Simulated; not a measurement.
# The cost of calculations on CH9FSi2

CH9FSi2 has 13 atoms, and is taken here as neutral and with spin multiplicity 1. A run at the CCSD(T)/def2-TZVPP level (272 basis functions) finished in 27 s, on 8 threads of an AMD EPYC 9R45 (Zen 5).

Neighbour distances include: Si–Si 2.58 Å, Si–F 1.99 Å, Si–C 1.86 Å, Si–H 1.48 to 1.51 Å. No bond of normal length joins CH8FSi2 and H, which come within 1.19 Å. The geometry comes from a search for a transition state. Single points, computed with an electronic-structure code. Each one ran with 8 threads of an AMD EPYC 9R45 (Zen 5).

| Method | Basis | Energy (hartree) | Correlation energy (hartree) | HOMO–LUMO gap (eV) | Wall time | Notes |
| --- | --- | --- | --- | --- | --- | --- |
| BLYP-D4 | def2-TZVPP (272 functions) | −722.33852 | – | – | 0.60 s |  |
| PBE-D4 | def2-TZVPP (272 functions) | −721.91964 | – | – | 0.60 s |  |
| B97M-V | def2-TZVPP (272 functions) | −722.18749 | – | – | 1.9 s |  |
| r²SCAN-D4 | def2-TZVPP (272 functions) | −722.25345 | – | – | 1.0 s |  |
| HF | STO-3G (37 functions) | −711.70204 | – | – | 0.10 s |  |
| B3LYP-D4 | def2-TZVPP (272 functions) | −722.43908 | – | – | 0.80 s |  |
| PBE0-D4 | def2-TZVPP (272 functions) | −721.98314 | – | 7.00 | 0.85 s |  |
| ωB97M-V | def2-TZVPP (272 functions) | −722.25195 | – | – | 1.9 s |  |
| PBE-QIDH | def2-TZVPP (272 functions) | −721.78571 | – | – | 1.5 s | 12 frozen orbitals |
| MP2 | def2-QZVPP (524 functions) | −721.22866 | −0.79898 | – | 5.5 s | 12 frozen orbitals |
| RPA@PBE | def2-TZVPP (272 functions) | −721.63275 | −1.29316 | – | 1.4 s | 12 frozen orbitals |
| CCSD(T) | def2-TZVPP (272 functions) | −721.22936 | −0.82464 | – | 27 s | 12 frozen orbitals |

With matching settings and hardware, PBE-QIDH/def2-TZVPP took about 0.79 times as long as B97M-V/def2-TZVPP, RPA@PBE/def2-TZVPP about 0.74 times and CCSD(T)/def2-TZVPP about 14 times. A ratio under one can come from fewer iterations or a quieter host. No ratio to B97M-V/def2-TZVPP is drawn for B3LYP-D4/def2-TZVPP, PBE0-D4/def2-TZVPP or MP2/def2-QZVPP, because of different settings or a very short run.

The CCSD(T)/def2-TZVPP run was launched with `dft run in.yaml --threads 8 --pin off --events-out ev --progress --plain --max-ram 19148MiB`.

Each time is the wall time of a single run on a shared host, where other jobs can slow it. The times of the program are those of a development build of December 2026. Unless noted, its times include a search for a lower state from other starts. The results hold for the settings shown, and need not be converged.
